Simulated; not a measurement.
# The cost of calculations on C2AuNOS

C2AuNOS (SMILES [O+]#[C-]->[Au][N]=C=S) has 6 atoms, and is taken here as neutral and with spin multiplicity 1. A run at the PBE0/def2-SVP level (106 basis functions) finished in 14 s, on 1 thread of an Intel Xeon at 2.7 GHz. Every run below took under a minute.

Neighbour distances include: Au–N 1.85 Å, Au–C 1.81 Å, C–S 1.56 Å, C–O 1.13 Å. Single points with forces, run with an electronic-structure code. Settings: def2-SVP (106 functions); core potential. Each run used 1 thread of an Intel Xeon at 2.7 GHz.
- HF: 7.8 s; energy −737.08858 hartree, HOMO–LUMO gap 9.73 eV, dipole 6.30 D
- PBE0: 14 s; energy −739.48460 hartree, HOMO–LUMO gap 4.44 eV, dipole 4.59 D

With matching settings and hardware, PBE0 took about 1.8 times as long as HF.

The PBE0 run was launched with `dft run in.yaml --threads 1 --pin off --max-ram 3480MiB --events-out events.jsonl --progress --plain --runs-dir runs`.

Each time is the wall time of a single run on a host shared with other jobs, which makes it rough. The times of the program are those of a development build of December 2026. Unless noted, its times include a search for a lower state from other starts. Results belong to these settings; their convergence is not shown here.
